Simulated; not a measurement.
The cost of calculations on CH3NOS

CH3NOS (SMILES N.O=C=S) has 7 atoms, and is taken here as neutral and with spin multiplicity 1. A run at the CCSD(T)/def2-TZVPPD level (216 basis functions) finished in 14 s, on 4 threads of an Intel Xeon 6975P-C (Granite Rapids). Every run below took under a minute.

Neighbour distances: C–S 1.56 Å, C–O 1.15 Å, N–H 1.01 Å. No bond of normal length joins NH3 and COS, which come within 3.16 Å. Single points, computed with an electronic-structure code. Hardware for each run: 4 threads of an Intel Xeon 6975P-C (Granite Rapids).

Method     Basis                        Energy (hartree)  Correlation energy (hartree)  Wall time  Notes
PBE-D4     def2-TZVPPD (216 functions)  −567.83600        –                             0.75 s
revPBE-D4  def2-TZVPPD (216 functions)  −568.08750        –                             0.85 s
B97M-V     def2-TZVPPD (216 functions)  −568.05851        –                             2.0 s
r²SCAN-D4  def2-TZVPPD (216 functions)  −568.07493        –                             1.2 s
HF         STO-3G (27 functions)        −559.85887        –                             0.10 s
B3LYP-D4   def2-TZVPPD (216 functions)  −568.21704        –                             1.1 s
HSE06-D4   def2-TZVPPD (216 functions)  −567.84464        –                             1.0 s
ωB97M-V    def2-TZVPPD (216 functions)  −568.10960        –                             2.5 s
B2PLYP     def2-TZVPPD (216 functions)  −567.94468        –                             2.0 s      8 frozen orbitals
MP2        def2-QZVPPD (370 functions)  −567.42111        −0.83996                      5.5 s      8 frozen orbitals
CCSD(T)    def2-TZVPPD (216 functions)  −567.40293        −0.83948                      14 s       8 frozen orbitals

On like hardware and at like settings, ωB97M-V/def2-TZVPPD took about 1.2 times as long as B97M-V/def2-TZVPPD, B2PLYP/def2-TZVPPD about as long and CCSD(T)/def2-TZVPPD about 6.8 times. No ratio to B97M-V/def2-TZVPPD is drawn for MP2/def2-QZVPPD, since the runs differ in settings.

The CCSD(T)/def2-TZVPPD run was launched with:
    dft run in.yaml --threads 4 --pin off --events-out ev --progress --plain --max-ram 9574MiB

Times are wall-clock times, each measured once on a host shared with other jobs, which makes it rough. The program was a development build of December 2026, and later builds may differ in speed. Unless noted, its times include a search for a lower state from other starts. The results hold for the settings shown, and need not be converged.
